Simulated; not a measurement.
# CH4F3HfN at 2 levels of theory: results, times and hardware

CH4F3HfN has 10 atoms, and is taken here as neutral and with spin multiplicity 3, which need not be its ground state. A run at the LC-ωPBE/ANO-RCC-VTZP level (310 basis functions) took 76 s, on 4 threads of an Arm Neoverse V2. Every run below took under five minutes.

Neighbour distances include: Hf–F 1.91 Å, Hf–N 2.01 Å, Hf–C 3.10 Å, C–N 1.45 Å. Single points, run with an electronic-structure code. Settings: unrestricted. Each run used 4 threads of an Arm Neoverse V2.

| Method | Basis | Energy (hartree) | Dipole (D) | Wall time | Notes |
| --- | --- | --- | --- | --- | --- |
| LC-ωPBE | ANO-RCC-VTZP (310 functions) | −15475.15849 | – | 76 s |  |
| r²SCAN0 | def2-SVPD (176 functions) | −442.38094 | 6.05 | 83 s | core potential; also forces |

No ratio is drawn from the two times, since the runs differ in settings.

The LC-ωPBE/ANO-RCC-VTZP run was launched with `dft run in.yaml --threads 4 --pin off --events-out ev --progress --plain --max-ram 11315MiB`.

Times are wall-clock times, each measured once on a host shared with other jobs, which makes it rough. The program was a development build of December 2026, and later builds may differ in speed. Unless noted, its times include a search for a lower state from other starts. The results hold for the settings shown, and need not be converged.
